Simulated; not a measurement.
# C2H24Si9: results and run times by method

C2H24Si9 has 35 atoms, and is taken here with a charge of +1 and with spin multiplicity 2. A run at the PBE0-D4/def2-SVP level (310 basis functions) needed 2.1 min, on 4 threads of an Intel Xeon at 2.5 GHz.

Neighbour distances: Si–Si 2.35 Å, Si–C 1.89 Å, Si–H 1.50 Å, C–H 1.10 Å. Single points, computed with an electronic-structure code. Settings: def2-SVP (310 functions); unrestricted; no search from other starts. Hardware for each run: 4 threads of an Intel Xeon at 2.5 GHz.

| Method | Energy (hartree) | Wall time | Notes |
| --- | --- | --- | --- |
| PBE-D4 | −2693.45071 | 45 s | started from an earlier run |
| PBE0-D4 | −2693.73434 | 2.1 min |  |

No ratio is drawn from the two times, since the runs differ in settings.

The starting geometry is the same as above. Geometry optimisation, computed with an electronic-structure code. Settings: def2-SVP (310 functions); unrestricted; no search from other starts. r²SCAN-D4 took 12 min on 4 threads of an Intel Xeon at 2.5 GHz. Result: energy −2694.64271 hartree.

The PBE0-D4 run was launched with `dft run in.yaml --threads 4 --pin off --events-out ev --progress --plain --max-ram 6963MiB`.

Each time is the wall time of a single run on a host shared with other jobs, which makes it rough. The times of the program are those of a development build of December 2026. The results hold for the settings shown, and need not be converged.
